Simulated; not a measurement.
# How long does HSE06 take for CaHf16Si15O64?

The system is a supercell of composition CaHf16Si15O64 with a charge of −2 per cell. A run at the HSE06 level (96 atoms, 1×1×1 k mesh) needed 23 s, on one NVIDIA H100 GPU and 4 threads of an AMD EPYC 7R13 (Zen 3), building on an earlier run. Every run below took under a minute.

Cell: 96 atoms, edges of 11.159 Å, angles of 106.9°, 106.9° and 114.8°, 11.07 Å³ per atom. Single points with forces, computed with an electronic-structure code. Settings: a 1×1×1 k mesh; no spin polarisation. Each one ran with one NVIDIA H100 GPU and 4 threads of an AMD EPYC 7R13 (Zen 3).

| Method | Basis | Gap (eV) | Largest force (eV/Å) | Wall time | Notes |
| --- | --- | --- | --- | --- | --- |
| PBE | PAW (an earlier set), 420 eV | 4.87 | 0.015 | 3.9 s | started from an earlier run |
| r²SCAN | PAW (an earlier set), 500 eV | 5.37 | 0.384 | 6.3 s |  |
| HSE06 | PAW (an earlier set), 420 eV | 6.61 | 0.505 | 23 s | started from an earlier run; also populations and analysis of states |

No ratio to PBE is drawn for r²SCAN or HSE06, since the runs differ in settings. The gap is 1.74 eV wider with HSE06 than with PBE.

Each time is the wall time of a single run on a shared host, where other jobs can slow it. Other jobs may have used the GPU too. The times of the program are those of a development build of December 2026. Gaps lie between the cell's highest filled and lowest empty level on the k mesh. The 1×1×1 mesh is coarse, and a denser one would cost more. The results hold for the settings shown, and need not be converged.
